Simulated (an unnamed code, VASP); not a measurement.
# The cost of calculations on NiO2

The system is a crystal of composition NiO2. A run at the PBEsol0 level (3 atoms, 6×6×6 k mesh) took 3.9 min in the unnamed code, on one NVIDIA H100 GPU and 2 threads of an AMD EPYC 7R13 (Zen 3).

Cell: 3 atoms, space group R-3m, edges of 7.160 Å, angles of 22.6°, 15.83 Å³ per atom. Single points, run with the unnamed code.

| Method | Basis | k mesh | Gap (eV) | Pressure (GPa) | Largest force (eV/Å) | Wall time | Hardware | Notes |
| --- | --- | --- | --- | --- | --- | --- | --- | --- |
| LDA | PAW, 600 eV | 18×18×18 | 1.19 | – | – | 15 s | 2 threads, Arm Neoverse V2 | no spin polarisation |
| PBE-D3(BJ) | PAW, 420 eV | 12×12×12 | 1.31 | 0.0 | 0.040 | 24 s | 1 thread, Intel Xeon at 2.5 GHz (Skylake/Cascade Lake) | no spin polarisation; also forces, stress and populations |
| r²SCAN+U | PAW (another set), 1080 eV | 11×11×11 | 1.39 | −2.8 | 0.280 | 3.9 min | 2 threads, Arm Neoverse V2 | U = 5 eV on Ni; spin-polarised; also forces and stress |
| PBEsol0 | PAW, 420 eV | 6×6×6 | 3.93 | −10.5 | 1.159 | 3.9 min | 1 × NVIDIA H100 + 2 threads, AMD EPYC 7R13 (Zen 3) | spin-polarised; also forces, stress, bands on a path and fields on a grid |

No ratio to PBE-D3(BJ) is drawn for r²SCAN+U or PBEsol0, since the runs differ in hardware and settings.

Starting cell: 3 atoms, edges of 2.815, 2.815 and 4.802 Å, angles of 106.9°, 106.9° and 60°, 10.35 Å³ per atom. Relaxations of cell and atoms, run with VASP 6.6.1.

| Method | Basis | k mesh | Relaxed volume (Å³/atom) | Gap (eV) | Hardware | Notes |
| --- | --- | --- | --- | --- | --- | --- |
| PBE | PAW (Ni, O), 520 eV | 11×11×6 | 11.12 | 0.98 | 1 MPI rank, AMD EPYC 9R45 (Zen 5) | spin-polarised; also populations |
| r²SCAN | PAW (Ni_sv_GW, O), 660 eV | 8×8×4 | 9.83 | 1.38 | 1 MPI rank, Intel Xeon Platinum 8375C (Ice Lake) | no spin polarisation |

Each step of the r²SCAN run was launched with `mpirun -np 1 vasp_std > vasp.out`.

Each time is the wall time of a single run on a shared host, where other jobs can slow it. Other jobs may have used the GPU too. The unnamed code was a development build of December 2026, and later builds may differ in speed. With spin, its times can include a search for a lower state. Gaps are read on the k mesh, which can miss the band edges. Some runs may not have reached the lowest state. The results hold for the settings shown, and need not be converged.
